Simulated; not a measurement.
How long does CCSD(T) take for CH7FOSi2?

CH7FOSi2 (SMILES CO[SiH](F)[SiH3]) has 12 atoms, and is taken here as neutral and with spin multiplicity 1. A run at the CCSD(T)/def2-TZVPP level (275 basis functions) finished in 3.9 min, on 4 threads of an Arm Neoverse V1. Every run below took under five minutes.

Neighbour distances include: Si–Si 2.34 Å, Si–F 1.60 Å, Si–O 1.63 Å, C–O 1.41 Å. Single points, run with an electronic-structure code. Each one ran with 4 threads of an Arm Neoverse V1.

Method        Basis                       Energy (hartree)  Correlation energy (hartree)  HOMO–LUMO gap (eV)  Dipole (D)  Wall time  Notes
BLYP-D4       def2-TZVPP (275 functions)  −796.53812        –                             6.10                –           2.2 s
revPBE-D4     def2-TZVPP (275 functions)  −796.39969        –                             6.09                –           2.4 s
B97M-V        def2-TZVPP (275 functions)  −796.36814        –                             6.47                –           12 s
r²SCAN-D4     def2-TZVPP (275 functions)  −796.41921        –                             6.61                1.45        6.0 s      also forces
CAM-B3LYP-D4  def2-TZVPP (275 functions)  −796.52882        –                             10.53               –           4.2 s
HSE06-D4      def2-TZVPP (275 functions)  −796.08419        –                             7.36                –           3.8 s
PBE0-D4       def2-TZVPP (275 functions)  −796.10818        –                             8.14                –           3.5 s
PBE-QIDH      def2-TZVPP (275 functions)  −795.90690        –                             –                   –           6.5 s      13 frozen orbitals
MP2           def2-QZVPP (521 functions)  −795.33755        −0.97938                      –                   –           27 s       13 frozen orbitals
RPA@PBE       def2-TZVPP (275 functions)  −795.77008        −1.51226                      –                   –           6.0 s      13 frozen orbitals
CCSD(T)       def2-TZVPP (275 functions)  −795.31655        −0.98743                      –                   –           3.9 min    13 frozen orbitals

At the same numerical settings on the same kind of machine, PBE-QIDH/def2-TZVPP took about 2.9 times as long as BLYP-D4/def2-TZVPP, RPA@PBE/def2-TZVPP about 2.7 times and CCSD(T)/def2-TZVPP about 110 times. No ratio to BLYP-D4/def2-TZVPP is drawn for r²SCAN-D4/def2-TZVPP or MP2/def2-QZVPP, since the runs differ in settings.

The CCSD(T)/def2-TZVPP run was launched with:
    dft run in.yaml --threads 4 --pin off --events-out ev --progress --plain --max-ram 10444MiB

Times are wall-clock times, each measured once on a shared host, where other jobs can slow it. The times of the program are those of a development build of December 2026. Unless noted, its times include a search for a lower state from other starts. Results belong to these settings; their convergence is not shown here.
